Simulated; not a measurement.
Mn3N2 at 2 levels of theory: results, times and hardware

The system is a crystal of composition Mn3N2. A run at the r²SCAN level (5 atoms, 8×8×8 k mesh) needed 63 s, on 1 thread of an Arm Neoverse V1.

Cell: 5 atoms, space group I4/mmm, edges of 6.356 Å, angles of 154°, 154° and 37.1°, 9.87 Å³ per atom. Single points with forces and populations, computed with an electronic-structure code. Settings: spin-polarised.

Method  Basis        k mesh    Gap (eV)  Pressure (GPa)  Largest force (eV/Å)  Net moment (μB)  Wall time  Hardware                                               Notes
PBE     PAW, 420 eV  12×12×12  none      –               0.023                 8.23             14 s       2 threads, Intel Xeon Platinum 8559C (Emerald Rapids)  started from an earlier run; also DOS and fields on a grid
r²SCAN  PAW, 500 eV  8×8×8     none      3.8             0.407                 9.54             63 s       1 thread, Arm Neoverse V1                              also stress

No cost ratio is given, since the runs differ in hardware and settings.

The r²SCAN run was launched with:
    dft run input.yaml --threads 1 --pin off --max-ram 2560MiB --backend cpu --events-out ev --progress --plain --runs-dir out

Times are wall-clock times, each measured once on a shared host, where other jobs can slow it. The times of the program are those of a development build of December 2026. With spin, its times can include a search for a lower state. Some runs may not have reached the lowest state. Results belong to these settings; their convergence is not shown here.
